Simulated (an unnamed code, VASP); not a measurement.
# What r²SCAN cost for CrInAs2

The system is a crystal of composition CrInAs2. A relaxation of cell and atoms at the r²SCAN level (4 atoms, 10×10×8 k mesh) needed 10 min in the unnamed code, on 2 threads of an Intel Xeon Platinum 8488C (Sapphire Rapids).

Starting cell: 4 atoms, space group P-4m2, edges of 4.247, 4.247 and 6.056 Å, angles of 90°, 27.30 Å³ per atom. Relaxation of cell and atoms, run with the unnamed code. Further output: populations. Settings: plane waves to 500 eV with PAW; a 10×10×8 k mesh; spin-polarised. r²SCAN took 10 min on 2 threads of an Intel Xeon Platinum 8488C (Sapphire Rapids). Result: relaxed volume 25.31 Å³/atom, no gap, net moment 3.00 μB.

Another cell: 4 atoms, space group P-4m2, edges of 4.254, 4.254 and 5.416 Å, angles of 90°, 24.50 Å³ per atom. Single point with forces, stress, populations and fields on a grid, run with VASP 6.6.1. Settings: plane waves to 500 eV with PAW (As, Cr_pv, In_d); a 6×6×4 k mesh; spin-polarised; PBEsol. Result: no gap, pressure 0.1 GPa, net moment 2.99 μB.

The r²SCAN run was launched with `dft run input.yaml --threads 2 --pin off --max-ram 5120MiB --backend cpu --events-out ev --progress --plain --runs-dir out`.

Each time is the wall time of a single run on a shared host, where other jobs can slow it. The times of the unnamed code are those of a development build of December 2026. With spin, its times can include a search for a lower state. Some runs may not have reached the lowest state. Results belong to these settings; their convergence is not shown here.
